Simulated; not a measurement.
# C4H8BNSi at 3 levels of theory: results, times and hardware

C4H8BNSi (SMILES BC1=CC=C[SiH]1N) has 15 atoms, and is taken here as neutral and with spin multiplicity 1. A run at the CCSD(T)/def2-SVP level (142 basis functions) needed 14 s, on 2 threads of an Intel Xeon 6975P-C (Granite Rapids).

Neighbour distances include: Si–N 1.73 Å, Si–C 1.89 Å, C–C 1.35 to 1.48 Å, B–C 1.53 Å. Single points, computed with an electronic-structure code. Hardware for each run: 2 threads of an Intel Xeon 6975P-C (Granite Rapids).
- MP2 (def2-TZVPP, 340 functions; 11 frozen orbitals): 10 s; energy −525.34224 hartree, correlation energy −1.05514 hartree
- CCSD(T) (def2-SVP, 142 functions; 11 frozen orbitals): 14 s; energy −524.87719 hartree, correlation energy −0.96032 hartree

No cost ratio is given, since the runs differ in settings.

Another geometry was used too. Neighbour distances include: Si–N 1.73 Å, Si–C 1.89 to 1.91 Å, C–C 1.34 to 1.45 Å, B–C 1.53 Å. Single point, computed with an electronic-structure code. Settings: def2-SVP (142 functions); no search from other starts. r²SCAN-D4 took 1.8 s on 2 threads of an Intel Xeon 6975P-C (Granite Rapids). Result: energy −525.86997 hartree, HOMO–LUMO gap 2.85 eV.

The CCSD(T)/def2-SVP run was launched with `dft run input.yaml --threads 2 --pin off --max-ram 5220MiB --events-out events.jsonl --progress --plain --runs-dir runs`.

Times are wall-clock times, each measured once on a shared host, where other jobs can slow it. The times of the program are those of a development build of December 2026. Unless noted, its times include a search for a lower state from other starts. Results belong to these settings; their convergence is not shown here.
